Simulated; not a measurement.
What HF and r²SCAN cost for C7H7NO

C7H7NO (SMILES C#CC1(C#N)CCOC1) has 16 atoms, and is taken here as neutral and with spin multiplicity 1. A run at the r²SCAN-D4/def2-SVP level (161 basis functions) took 2.0 s, on 2 threads of an Intel Xeon 6975P-C (Granite Rapids). Every run below took under ten seconds.

Neighbour distances: C–O 1.40 to 1.41 Å, C–N 1.14 Å, C–C 1.20 to 1.56 Å, C–H 1.05 to 1.10 Å. Single points, computed with an electronic-structure code. Hardware for each run: 2 threads of an Intel Xeon 6975P-C (Granite Rapids).

Method     Basis                     Energy (hartree)  HOMO–LUMO gap (eV)  Wall time  Notes
r²SCAN-D4  def2-SVP (161 functions)  −400.28645        6.08                2.0 s      no search from other starts
HF         STO-3G (52 functions)     −393.40408        –                   0.28 s

No cost ratio is given, since the runs differ in settings.

The r²SCAN-D4/def2-SVP run was launched with:
    dft run input.yaml --threads 2 --pin off --max-ram 5220MiB --events-out events.jsonl --progress --plain --runs-dir runs

Times are wall-clock times, each measured once on a host shared with other jobs, which makes it rough. The times of the program are those of a development build of December 2026. Unless noted, its times include a search for a lower state from other starts. The results hold for the settings shown, and need not be converged.
